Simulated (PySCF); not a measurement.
What PBE and PBE0 cost for C4H7BO2Si

C4H7BO2Si (SMILES OB(O)C1=CC=C[SiH2]1) has 15 atoms, and is taken here as neutral and with spin multiplicity 1. An NMR calculation at the PBE0/pcSseg-1 level (178 basis functions) needed 29 s in PySCF, on 1 thread of an Intel Xeon Platinum 8488C (Sapphire Rapids). Every run below took under a minute.

Neighbour distances include: Si–C 1.88 Å, B–O 1.36 to 1.37 Å, C–C 1.35 to 1.48 Å, B–C 1.56 Å. NMR calculations, run with PySCF 2.14.0 (with in-house routines). Settings: pcSseg-1 (178 functions); density fitting. Each run used 1 thread of an Intel Xeon Platinum 8488C (Sapphire Rapids).

Method  Mean C shielding (ppm)  Mean H shielding (ppm)  HOMO–LUMO gap (eV)  Wall time  Notes
PBE     30.3                    25.65                   3.18                31 s
PBE0    32.5                    25.74                   5.04                29 s       also field gradients and fields on a grid

No cost ratio is given, since the runs differ in settings.

Times are wall-clock times, each measured once on a host shared with other jobs, which makes it rough. The results hold for the settings shown, and need not be converged.
